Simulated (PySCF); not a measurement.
# C2H4BBrO2: results and run times by method

C2H4BBrO2 (SMILES BrB1OCCO1) has 10 atoms, and is taken here as neutral and with spin multiplicity 1. An NMR calculation at the B3LYP/pcSseg-2 level (299 basis functions) took 50 s in PySCF, on 1 thread of an Arm Neoverse V1. Every run below took under a minute.

Neighbour distances include: B–Br 1.90 Å, C–O 1.42 Å, B–O 1.36 Å, C–C 1.54 Å. NMR calculations, run with PySCF 2.14.0 (with in-house routines). Settings: pcSseg-2 (299 functions); density fitting.
- KT3: 59 s on 1 thread of an Arm Neoverse V1; mean C shielding 110.1 ppm, mean H shielding 27.02 ppm, HOMO–LUMO gap 6.56 eV
- PBE: 58 s on 1 thread of an Arm Neoverse V1; mean C shielding 105.7 ppm, mean H shielding 26.75 ppm, HOMO–LUMO gap 6.53 eV
- B3LYP: 50 s on 1 thread of an Arm Neoverse V1; mean C shielding 107.2 ppm, mean H shielding 27.07 ppm, HOMO–LUMO gap 8.14 eV
- PBE0: 49 s on 1 thread of an Arm Neoverse V2; mean C shielding 113.4 ppm, mean H shielding 26.97 ppm, HOMO–LUMO gap 8.76 eV

With matching settings and hardware, B3LYP took about 0.86 times as long as PBE. A ratio under one can come from fewer iterations or a quieter host. No ratio to PBE is drawn for PBE0, since the runs differ in hardware.

Each time is the wall time of a single run on a shared host, where other jobs can slow it. Results belong to these settings; their convergence is not shown here.
